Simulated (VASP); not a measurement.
# What PBE and r²SCAN cost for YPdF

The system is a crystal of composition YPdF. A run at the r²SCAN level (3 atoms, 7×7×5 k mesh) needed 2.7 min in VASP, with 1 MPI rank on an AMD EPYC 7R13 (Zen 3).

Cell: 3 atoms, space group P-6m2, edges of 3.852, 3.852 and 4.364 Å, angles of 90°, 90° and 120°, 18.69 Å³ per atom. Single points with forces, stress and fields on a grid, computed with VASP 6.6.1. Settings: plane waves to 520 eV with PAW (F, Pd, Y_sv); no spin polarisation. Each run used 1 MPI rank on an AMD EPYC 7R13 (Zen 3).
- PBE (8×8×6 mesh): 65 s; no gap, pressure 2.6 GPa
- r²SCAN (7×7×5 mesh): 2.7 min; no gap, pressure 1.1 GPa

No ratio is drawn from the two times, since the runs differ in settings. The time of r²SCAN includes a first step with PBE, which took 22 s.

Each step of the r²SCAN run was launched with `mpirun -np 1 vasp_std > vasp.out`.

Times are wall-clock times, each measured once on a host shared with other jobs, which makes it rough. The results hold for the settings shown, and need not be converged.
